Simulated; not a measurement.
How long does CCSD(T) take for BSiH4Cl?

BSiH4Cl has 7 atoms, and is taken here as neutral and with spin multiplicity 1. A run at the CCSD(T)/def2-TZVPP level (171 basis functions) needed 14 s, on 2 threads of an Intel Xeon 6975P-C (Granite Rapids). Every run below took under a minute.

Neighbour distances include: Si–Cl 2.54 Å, B–Si 1.96 Å, Cl–H 1.28 Å, Si–H 1.52 Å. Single points, run with an electronic-structure code. Settings: def2-TZVPP (171 functions). Each run used 2 threads of an Intel Xeon 6975P-C (Granite Rapids).

Method     Energy (hartree)  Correlation energy (hartree)  HOMO–LUMO gap (eV)  Wall time  Notes
PBE-D4     −776.49882        –                             –                   1.1 s
r²SCAN-D4  −776.80066        –                             –                   2.0 s
B3LYP-D4   −776.93560        –                             –                   1.7 s
PBE0-D4    −776.56934        –                             4.46                1.6 s
ωB97M-V    −776.81107        –                             –                   4.7 s
CCSD(T)    −775.86985        −0.49467                      –                   14 s       11 frozen orbitals

At the same numerical settings on the same kind of machine, r²SCAN-D4 took about 1.9 times as long as PBE-D4, ωB97M-V about 4.4 times and CCSD(T) about 13 times.

The CCSD(T) run was launched with:
    dft run in.yaml --threads 2 --pin off --events-out ev --progress --plain --max-ram 4352MiB

Times are wall-clock times, each measured once on a host shared with other jobs, which makes it rough. The program was a development build of December 2026, and later builds may differ in speed. Unless noted, its times include a search for a lower state from other starts. Results belong to these settings; their convergence is not shown here.
